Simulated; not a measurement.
# BHBrF3 at 12 levels of theory: results, times and hardware

BHBrF3 has 6 atoms, and is taken here as neutral and with spin multiplicity 1. A run at the CCSD(T)/def2-TZVPP level (186 basis functions) finished in 24 s, on 4 threads of an Arm Neoverse V2.

Neighbour distances: B–Br 1.92 Å, B–F 1.31 Å, F–H 0.92 Å. No bond of normal length joins BBrF2 and HF, which come within 2.58 Å. The geometry need not be a minimum. Single points, run with an electronic-structure code. Each run used 4 threads of an Arm Neoverse V2.

| Method | Basis | Energy (hartree) | Correlation energy (hartree) | HOMO–LUMO gap (eV) | Wall time | Notes |
| --- | --- | --- | --- | --- | --- | --- |
| LDA | def2-TZVPP (186 functions) | −2893.70348 | – | – | 0.60 s |  |
| PBE-D4 | def2-TZVPP (186 functions) | −2898.73523 | – | – | 1.1 s |  |
| B97M-V | def2-TZVPP (186 functions) | −2898.88266 | – | – | 3.8 s |  |
| r²SCAN-D4 | def2-TZVPP (186 functions) | −2899.29167 | – | – | 2.1 s |  |
| HF | STO-3G (39 functions) | −2863.85625 | – | – | 0.10 s |  |
| B3LYP-D4 | def2-TZVPP (186 functions) | −2899.48178 | – | – | 1.8 s |  |
| PBE0-D4 | def2-TZVPP (186 functions) | −2898.82802 | – | 9.02 | 1.6 s |  |
| ωB97M-V | def2-TZVPP (186 functions) | −2899.22019 | – | – | 4.7 s |  |
| PBE-QIDH | def2-TZVPP (186 functions) | −2898.48262 | – | – | 2.9 s | 13 frozen orbitals |
| MP2 | def2-QZVPP (347 functions) | −2897.90727 | −1.53360 | – | 9.0 s | 13 frozen orbitals |
| RPA@PBE | def2-TZVPP (186 functions) | −2897.93549 | −1.68722 | – | 2.6 s | 13 frozen orbitals |
| CCSD(T) | def2-TZVPP (186 functions) | −2897.48670 | −1.17680 | – | 24 s | 13 frozen orbitals |

On like hardware and at like settings, PBE-QIDH/def2-TZVPP took about 2.7 times as long as PBE-D4/def2-TZVPP, RPA@PBE/def2-TZVPP about 2.5 times and CCSD(T)/def2-TZVPP about 22 times. No ratio to PBE-D4/def2-TZVPP is drawn for MP2/def2-QZVPP, since the runs differ in settings.

The CCSD(T)/def2-TZVPP run was launched with `dft run in.yaml --threads 4 --pin off --events-out ev --progress --plain --max-ram 9574MiB`.

Each time is the wall time of a single run on a shared host, where other jobs can slow it. The program was a development build of December 2026, and later builds may differ in speed. Unless noted, its times include a search for a lower state from other starts. The results hold for the settings shown, and need not be converged.
